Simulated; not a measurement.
# C2H2BrF: results and run times by method

C2H2BrF (SMILES FC=CBr) has 6 atoms, and is taken here as neutral and with spin multiplicity 1. A run at the CCSD(T)/def2-TZVPP level (169 basis functions) took 81 s, on 2 threads of an Arm Neoverse V1. Every run below took under five minutes.

Neighbour distances: C–Br 1.87 Å, C–F 1.33 Å, C–C 1.32 Å, C–H 1.08 Å. Single points, run with an electronic-structure code. Each run used 2 threads of an Arm Neoverse V1.

| Method | Basis | Energy (hartree) | Correlation energy (hartree) | HOMO–LUMO gap (eV) | Dipole (D) | Wall time | Notes |
| --- | --- | --- | --- | --- | --- | --- | --- |
| LDA | def2-TZVPP (169 functions) | −2746.54389 | – | 4.82 | – | 1.4 s |  |
| revPBE-D4 | def2-TZVPP (169 functions) | −2751.18986 | – | 4.92 | – | 1.9 s |  |
| B97M-V | def2-TZVPP (169 functions) | −2750.95314 | – | 5.46 | – | 11 s |  |
| r²SCAN-D4 | def2-TZVPP (169 functions) | −2751.34834 | – | 5.33 | 0.18 | 5.5 s | also forces |
| BHLYP-D4 | def2-TZVPP (169 functions) | −2751.35980 | – | 9.24 | – | 3.0 s |  |
| HSE06-D4 | def2-TZVPP (169 functions) | −2750.96298 | – | 6.31 | – | 3.3 s |  |
| PBE0-D4 | def2-TZVPP (169 functions) | −2750.96698 | – | 7.09 | – | 3.6 s |  |
| B2PLYP | def2-TZVPP (169 functions) | −2750.94566 | – | – | – | 6.0 s | 12 frozen orbitals |
| MP2 | def2-QZVPP (320 functions) | −2750.04883 | −1.20231 | – | – | 23 s | 12 frozen orbitals |
| RPA@PBE | def2-TZVPP (169 functions) | −2750.02769 | −1.28765 | – | – | 4.7 s | 12 frozen orbitals |
| CCSD(T) | def2-TZVPP (169 functions) | −2749.68017 | −0.89082 | – | – | 81 s | 12 frozen orbitals |

On like hardware and at like settings, B2PLYP/def2-TZVPP took about 4.3 times as long as LDA/def2-TZVPP, RPA@PBE/def2-TZVPP about 3.4 times and CCSD(T)/def2-TZVPP about 58 times. No ratio to LDA/def2-TZVPP is drawn for r²SCAN-D4/def2-TZVPP or MP2/def2-QZVPP, since the runs differ in settings.

The CCSD(T)/def2-TZVPP run was launched with `dft run in.yaml --threads 2 --pin off --events-out ev --progress --plain --max-ram 4352MiB`.

Each time is the wall time of a single run on a shared host, where other jobs can slow it. The program was a development build of December 2026, and later builds may differ in speed. Unless noted, its times include a search for a lower state from other starts. The results hold for the settings shown, and need not be converged.
